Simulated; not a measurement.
# How long does CCSD(T) take for Li8?

Li8 has 8 atoms, and is taken here with a charge of +1 and with spin multiplicity 2. A run at the CCSD(T)/def2-TZVPP level (152 basis functions) finished in 87 s, on 4 threads of an Arm Neoverse V1, building on an earlier run. Every run below took under five minutes.

Neighbour distances: Li–Li 2.65 to 3.20 Å. Single points, computed with an electronic-structure code. Settings: unrestricted; no search from other starts; started from an earlier run. Each run used 4 threads of an Arm Neoverse V1.

| Method | Basis | Energy (hartree) | Correlation energy (hartree) | Wall time | Notes |
| --- | --- | --- | --- | --- | --- |
| PBE | def2-TZVP (112 functions) | −59.81131 | – | 1.8 s |  |
| B97M-V | def2-TZVP (112 functions) | −60.18926 | – | 8.0 s |  |
| r²SCAN | def2-TZVP (112 functions) | −59.94718 | – | 5.5 s | also forces |
| HF | def2-TZVP (112 functions) | −59.43912 | – | 1.1 s |  |
| B3LYP | def2-TZVP (112 functions) | −60.03182 | – | 2.0 s |  |
| r²SCANh | def2-TZVP (112 functions) | −59.94526 | – | 9.5 s |  |
| ωB97M-V | def2-TZVP (112 functions) | −59.89216 | – | 8.0 s |  |
| PBE-QIDH | def2-TZVP (112 functions) | −59.85410 | – | 3.8 s | no frozen orbitals |
| MP2 | def2-TZVP (112 functions) | −59.74969 | −0.31056 | 0.80 s | no frozen orbitals |
| RPA@PBE | def2-TZVP (112 functions) | −60.12451 | −0.71015 | 3.1 s | no frozen orbitals |
| CCSD(T) | def2-TZVPP (152 functions) | −59.85768 | −0.41025 | 87 s | no frozen orbitals |

No ratio to PBE/def2-TZVP is drawn for the higher levels, because of different settings or a start from an earlier run. ⟨S²⟩ of the unrestricted determinant reaches 1.61, against 0.75 for a pure spin state. The T1 diagnostic reaches 0.067, so coupled cluster is less dependable here than usual.

The CCSD(T)/def2-TZVPP run was launched with `dft run in.yaml --threads 4 --pin off --events-out ev --progress --plain --max-ram 3916MiB`.

Times are wall-clock times, each measured once on a shared host, where other jobs can slow it. The times of the program are those of a development build of December 2026. Results belong to these settings; their convergence is not shown here.
